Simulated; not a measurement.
CH8AlBSi: results and run times by method

CH8AlBSi has 12 atoms, and is taken here as neutral and with spin multiplicity 1. A run at the r²SCAN-D4/def2-SVP level (104 basis functions) finished in 2.5 s, on 2 threads of an Arm Neoverse V1.

Neighbour distances include: Al–Si 2.58 Å, Si–C 1.87 Å, Al–B 2.37 Å, B–C 1.66 Å. Single points, computed with an electronic-structure code. Hardware for each run: 2 threads of an Arm Neoverse V1.

Method     Basis                     Energy (hartree)  Wall time  Notes
r²SCAN-D4  def2-SVP (104 functions)  −599.27800        2.5 s      no search from other starts
HF         STO-3G (36 functions)     −590.91984        0.16 s

No ratio is drawn from the two times, since the runs differ in settings.

The r²SCAN-D4/def2-SVP run was launched with:
    dft run input.yaml --threads 2 --pin off --max-ram 4350MiB --events-out events.jsonl --progress --plain --runs-dir runs

Each time is the wall time of a single run on a host shared with other jobs, which makes it rough. The program was a development build of December 2026, and later builds may differ in speed. Unless noted, its times include a search for a lower state from other starts. Results belong to these settings; their convergence is not shown here.
